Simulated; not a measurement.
# What HF and r²SCAN cost for CH3BeBrSi

CH3BeBrSi (SMILES [BeH][CH]=[SiH]Br) has 7 atoms, and is taken here as neutral and with spin multiplicity 1. A run at the r²SCAN-D4/def2-SVP level (88 basis functions) took 1.6 s, on 2 threads of an Arm Neoverse V1. Every run below took under ten seconds.

Neighbour distances include: Si–Br 2.26 Å, Si–C 1.76 Å, Be–C 1.68 Å, Si–H 1.45 Å. Single points, run with an electronic-structure code. Hardware for each run: 2 threads of an Arm Neoverse V1.

| Method | Basis | Energy (hartree) | Wall time | Notes |
| --- | --- | --- | --- | --- |
| r²SCAN-D4 | def2-SVP (88 functions) | −2917.77110 | 1.6 s | no search from other starts |
| HF | STO-3G (40 functions) | −2883.80714 | 0.16 s |  |

No cost ratio is given, since the runs differ in settings.

The r²SCAN-D4/def2-SVP run was launched with `dft run input.yaml --threads 2 --pin off --max-ram 4350MiB --events-out events.jsonl --progress --plain --runs-dir runs`.

Times are wall-clock times, each measured once on a host shared with other jobs, which makes it rough. The times of the program are those of a development build of December 2026. Unless noted, its times include a search for a lower state from other starts. The results hold for the settings shown, and need not be converged.
